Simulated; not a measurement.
# The cost of calculations on C2H7As

C2H7As (SMILES [CH2]C[AsH3+]) has 10 atoms, and is taken here with a charge of +1 and with spin multiplicity 2. A run at the CCSD(T)/def2-SVP level (95 basis functions) took 18 s, on 2 threads of an Intel Xeon Platinum 8259CL (Cascade Lake). Every run below took under a minute.

Neighbour distances: C–As 2.01 Å, C–C 1.47 Å, As–H 1.50 to 1.51 Å, C–H 1.09 to 1.10 Å. Single points, computed with an electronic-structure code. Settings: unrestricted. Each run used 2 threads of an Intel Xeon Platinum 8259CL (Cascade Lake).

| Method | Basis | Energy (hartree) | Correlation energy (hartree) | Wall time | Notes |
| --- | --- | --- | --- | --- | --- |
| MP2 | def2-TZVPP (208 functions) | −2314.31959 | −0.58836 | 6.3 s | 11 frozen orbitals |
| CCSD(T) | def2-SVP (95 functions) | −2313.91728 | −0.55470 | 18 s | 11 frozen orbitals |

No cost ratio is given, since the runs differ in settings.

The CCSD(T)/def2-SVP run was launched with `dft run input.yaml --threads 2 --pin off --max-ram 4350MiB --events-out events.jsonl --progress --plain --runs-dir runs`.

Each time is the wall time of a single run on a shared host, where other jobs can slow it. The times of the program are those of a development build of December 2026. Unless noted, its times include a search for a lower state from other starts. The results hold for the settings shown, and need not be converged.
